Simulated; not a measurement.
# Timings for C6H6BrP: r²SCAN, CCSD(T) and more

C6H6BrP (SMILES Cc1pcccc1Br) has 14 atoms, and is taken here as neutral and with spin multiplicity 1. A run at the CCSD(T)/def2-SVP level (164 basis functions) needed 18 s, on 4 threads of an Intel Xeon 6975P-C (Granite Rapids). Every run below took under a minute.

Neighbour distances: C–Br 1.93 Å, C–P 1.75 to 1.77 Å, C–C 1.40 to 1.51 Å, C–H 1.10 to 1.11 Å. Single points, computed with an electronic-structure code. Hardware for each run: 4 threads of an Intel Xeon 6975P-C (Granite Rapids).

| Method | Basis | Energy (hartree) | Correlation energy (hartree) | Wall time | Notes |
| --- | --- | --- | --- | --- | --- |
| MP2 | def2-TZVPP (360 functions) | −3145.31666 | −1.39266 | 11 s | 20 frozen orbitals |
| CCSD(T) | def2-SVP (164 functions) | −3144.48164 | −1.24119 | 18 s | 20 frozen orbitals |

No ratio is drawn from the two times, since the runs differ in settings.

Another geometry was used too. Neighbour distances: C–Br 1.93 Å, C–P 1.73 to 1.75 Å, C–C 1.38 to 1.50 Å, C–H 1.08 to 1.09 Å. Single point, computed with an electronic-structure code. Settings: def2-SVP (164 functions); no search from other starts. r²SCAN-D4 took 1.3 s on 4 threads of an Intel Xeon 6975P-C (Granite Rapids). Result: energy −3146.99797 hartree.

The CCSD(T)/def2-SVP run was launched with `dft run input.yaml --threads 4 --pin off --max-ram 7830MiB --events-out events.jsonl --progress --plain --runs-dir runs`.

Times are wall-clock times, each measured once on a shared host, where other jobs can slow it. The program was a development build of December 2026, and later builds may differ in speed. Unless noted, its times include a search for a lower state from other starts. The results hold for the settings shown, and need not be converged.
